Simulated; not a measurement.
# How long does HSE06 take for NbZn47O48?

The system is a supercell of composition NbZn47O48 with a charge of +3 per cell. A run at the HSE06 level (96 atoms, 1×1×1 shifted k mesh) needed 38 s, on one NVIDIA GB200 GPU and 8 threads of an Arm Neoverse V2. Every run below took under a minute.

Cell: 96 atoms, edges of 9.690, 11.189 and 10.429 Å, angles of 90°, 11.78 Å³ per atom. Single point with forces, populations and analysis of states, run with an electronic-structure code. Settings: plane waves to 420 eV with PAW; a 1×1×1 shifted k mesh; no spin polarisation; symmetry off. HSE06 took 38 s on one NVIDIA GB200 GPU and 8 threads of an Arm Neoverse V2. Result: gap 3.39 eV, largest force 0.633 eV/Å.

The forces show that the atoms are well away from equilibrium.

Starting cell: 96 atoms, edges of 9.690, 11.189 and 10.429 Å, angles of 90°, 11.78 Å³ per atom. Its atoms' positions may differ from those above. Relaxation of the atoms, computed with an electronic-structure code. Further output: populations. Settings: plane waves to 420 eV with PAW; a 1×1×1 shifted k mesh; no spin polarisation; symmetry off. PBEsol took 5.8 s on one NVIDIA GB200 GPU and 8 threads of an Arm Neoverse V2. Result: gap 1.69 eV.

The HSE06 run was launched with `dft run in.yaml --threads 8 --pin off --max-ram 118750MiB --runs-dir r --events-out ev --progress --plain --backend cuda --devices 0, --max-vram 170GiB`.

Each time is the wall time of a single run on a shared host, where other jobs can slow it. Other jobs may have used the GPU too. The program was a development build of December 2026, and later builds may differ in speed. Gaps lie between the cell's highest filled and lowest empty level on the k mesh. The results hold for the settings shown, and need not be converged.
